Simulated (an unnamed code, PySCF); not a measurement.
# What r²SCAN and CCSD(T) cost for CH10N2SSi2

CH10N2SSi2 (SMILES C[SiH2]N[SiH](N)S) has 16 atoms, and is taken here as neutral and with spin multiplicity 1. A run at the CCSD(T)/def2-SVP level (146 basis functions) finished in 21 s in the unnamed code, on 4 threads of an Arm Neoverse V1.

Neighbour distances include: Si–S 2.16 Å, Si–N 1.74 to 1.76 Å, Si–C 1.89 Å, S–H 1.36 Å. Single points, computed with the unnamed code. Each run used 4 threads of an Arm Neoverse V1.
- MP2 (def2-TZVPP, 359 functions; 18 frozen orbitals): 9.0 s; energy −1129.25686 hartree, correlation energy −1.03211 hartree
- CCSD(T) (def2-SVP, 146 functions; 18 frozen orbitals): 21 s; energy −1128.60924 hartree, correlation energy −0.91563 hartree

No ratio is drawn from the two times, since the runs differ in settings.

Another geometry was used too. Neighbour distances include: Si–S 2.15 Å, Si–N 1.71 to 1.74 Å, Si–C 1.89 Å, S–H 1.32 Å. NMR calculation with field gradients and fields on a grid, run with PySCF 2.14.0 (with in-house routines). Settings: pcSseg-1 (173 functions); density fitting; PBE0. Result: mean C shielding 185.4 ppm, mean H shielding 29.76 ppm, HOMO–LUMO gap 7.79 eV.

Another geometry was used too. Neighbour distances include: Si–S 2.16 Å, Si–N 1.72 to 1.74 Å, Si–C 1.89 Å, S–H 1.32 Å. Single point, run with the unnamed code. Settings: def2-SVP (146 functions); no search from other starts. r²SCAN-D4 took 2.1 s on 4 threads of an Arm Neoverse V1. Result: energy −1130.33852 hartree.

The CCSD(T)/def2-SVP run was launched with `dft run input.yaml --threads 4 --pin off --max-ram 7830MiB --events-out events.jsonl --progress --plain --runs-dir runs`.

Each time is the wall time of a single run on a host shared with other jobs, which makes it rough. The times of the unnamed code are those of a development build of December 2026. Unless noted, its times include a search for a lower state from other starts. Results belong to these settings; their convergence is not shown here.
